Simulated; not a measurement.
# The cost of calculations on C4H6N2Se

C4H6N2Se (SMILES Nc1c[se]cc1N) has 13 atoms, and is taken here as neutral and with spin multiplicity 1. A run at the CCSD(T)/def2-SVP level (146 basis functions) took 1.9 min, on 2 threads of an Intel Xeon at 2.5 GHz (Skylake/Cascade Lake). Every run below took under five minutes.

Neighbour distances include: C–Se 1.86 to 1.87 Å, C–N 1.38 to 1.41 Å, C–C 1.37 to 1.45 Å, N–H 1.01 to 1.02 Å. Single points, run with an electronic-structure code. Each one ran with 2 threads of an Intel Xeon at 2.5 GHz (Skylake/Cascade Lake).

| Method | Basis | Energy (hartree) | Correlation energy (hartree) | Wall time | Notes |
| --- | --- | --- | --- | --- | --- |
| MP2 | def2-TZVPP (318 functions) | −2665.10707 | −1.33552 | 47 s | 15 frozen orbitals |
| CCSD(T) | def2-SVP (146 functions) | −2664.35007 | −1.17735 | 1.9 min | 15 frozen orbitals |

No cost ratio is given, since the runs differ in settings.

Another geometry was used too. Neighbour distances include: C–Se 1.86 Å, C–N 1.39 Å, C–C 1.36 to 1.44 Å, N–H 1.01 Å. Single point, computed with an electronic-structure code. Settings: def2-SVP (146 functions); no search from other starts. r²SCAN-D4 took 6.3 s on 2 threads of an Intel Xeon at 2.5 GHz (Skylake/Cascade Lake). Result: energy −2666.42845 hartree, HOMO–LUMO gap 3.96 eV.

The CCSD(T)/def2-SVP run was launched with `dft run input.yaml --threads 2 --pin off --max-ram 5220MiB --events-out events.jsonl --progress --plain --runs-dir runs`.

Each time is the wall time of a single run on a host shared with other jobs, which makes it rough. The times of the program are those of a development build of December 2026. Unless noted, its times include a search for a lower state from other starts. Results belong to these settings; their convergence is not shown here.
